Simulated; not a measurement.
# The cost of calculations on CH8OSiSn

CH8OSiSn (SMILES [SiH3]O[CH2][SnH3]) has 12 atoms, and is taken here as neutral and with spin multiplicity 1. A run at the CCSD(T)/def2-TZVPP level (266 basis functions) needed 2.3 min, on 4 threads of an Intel Xeon Platinum 8488C (Sapphire Rapids). Every run below took under five minutes.

Neighbour distances include: Sn–C 2.17 Å, Si–O 1.64 Å, C–O 1.41 Å, Sn–H 1.71 Å. Single points, run with an electronic-structure code. Settings: core potential. Each run used 4 threads of an Intel Xeon Platinum 8488C (Sapphire Rapids).

| Method | Basis | Energy (hartree) | Correlation energy (hartree) | HOMO–LUMO gap (eV) | Dipole (D) | Wall time | Notes |
| --- | --- | --- | --- | --- | --- | --- | --- |
| LDA | def2-TZVPP (266 functions) | −619.50900 | – | 5.03 | – | 1.1 s |  |
| revPBE-D4 | def2-TZVPP (266 functions) | −621.94274 | – | 5.24 | – | 1.6 s |  |
| B97M-V | def2-TZVPP (266 functions) | −621.88441 | – | 5.65 | – | 5.5 s |  |
| r²SCAN-D4 | def2-TZVPP (266 functions) | −621.96529 | – | 5.81 | 0.92 | 3.2 s | also forces |
| HSE06-D4 | def2-TZVPP (266 functions) | −621.71330 | – | 6.50 | – | 2.7 s |  |
| PBE0-D4 | def2-TZVPP (266 functions) | −621.72881 | – | 7.26 | – | 2.4 s |  |
| r²SCAN0-D4 | def2-TZVPP (266 functions) | −621.92013 | – | 7.68 | – | 3.3 s |  |
| B2PLYP | def2-TZVPP (266 functions) | −621.55184 | – | – | – | 4.3 s | 11 frozen orbitals |
| MP2 | def2-QZVPP (506 functions) | −620.86689 | −1.12996 | – | – | 18 s | 11 frozen orbitals |
| RPA@PBE | def2-TZVPP (266 functions) | −621.08693 | −1.43148 | – | – | 4.6 s | 11 frozen orbitals |
| CCSD(T) | def2-TZVPP (266 functions) | −620.67024 | −0.95024 | – | – | 2.3 min | 11 frozen orbitals |

At the same numerical settings on the same kind of machine, B2PLYP/def2-TZVPP took about 4.1 times as long as LDA/def2-TZVPP, RPA@PBE/def2-TZVPP about 4.3 times and CCSD(T)/def2-TZVPP about 130 times. No ratio to LDA/def2-TZVPP is drawn for r²SCAN-D4/def2-TZVPP or MP2/def2-QZVPP, since the runs differ in settings.

The CCSD(T)/def2-TZVPP run was launched with `dft run in.yaml --threads 4 --pin off --events-out ev --progress --plain --max-ram 10444MiB`.

Times are wall-clock times, each measured once on a host shared with other jobs, which makes it rough. The program was a development build of December 2026, and later builds may differ in speed. Unless noted, its times include a search for a lower state from other starts. The results hold for the settings shown, and need not be converged.
